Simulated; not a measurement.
# What PBE and CCSD(T) cost for Al2H3OF

Al2H3OF has 7 atoms, and is taken here as neutral and with spin multiplicity 1. A run at the CCSD(T)/def2-TZVPP level (188 basis functions) needed 95 s, on 2 threads of an AMD EPYC 7571. Every run below took under five minutes.

Neighbour distances include: Al–Al 2.59 Å, Al–F 1.66 Å, Al–O 1.70 Å, Al–H 1.59 to 1.60 Å. Single points, computed with an electronic-structure code. Settings: def2-TZVPP (188 functions). Each one ran with 2 threads of an AMD EPYC 7571.

| Method | Energy (hartree) | Correlation energy (hartree) | HOMO–LUMO gap (eV) | Wall time | Notes |
| --- | --- | --- | --- | --- | --- |
| PBE-D4 | −661.48846 | – | – | 4.0 s |  |
| r²SCAN-D4 | −661.80488 | – | – | 8.5 s |  |
| B3LYP-D4 | −661.99655 | – | – | 6.5 s |  |
| PBE0-D4 | −661.53319 | – | 4.74 | 7.0 s |  |
| ωB97M-V | −661.85352 | – | – | 18 s |  |
| CCSD(T) | −660.79125 | −0.68884 | – | 95 s | 12 frozen orbitals |

At the same numerical settings on the same kind of machine, r²SCAN-D4 took about 2.1 times as long as PBE-D4, ωB97M-V about 4.5 times and CCSD(T) about 24 times.

The CCSD(T) run was launched with `dft run in.yaml --threads 2 --pin off --events-out ev --progress --plain --max-ram 4352MiB`.

Times are wall-clock times, each measured once on a shared host, where other jobs can slow it. The times of the program are those of a development build of December 2026. Unless noted, its times include a search for a lower state from other starts. The results hold for the settings shown, and need not be converged.
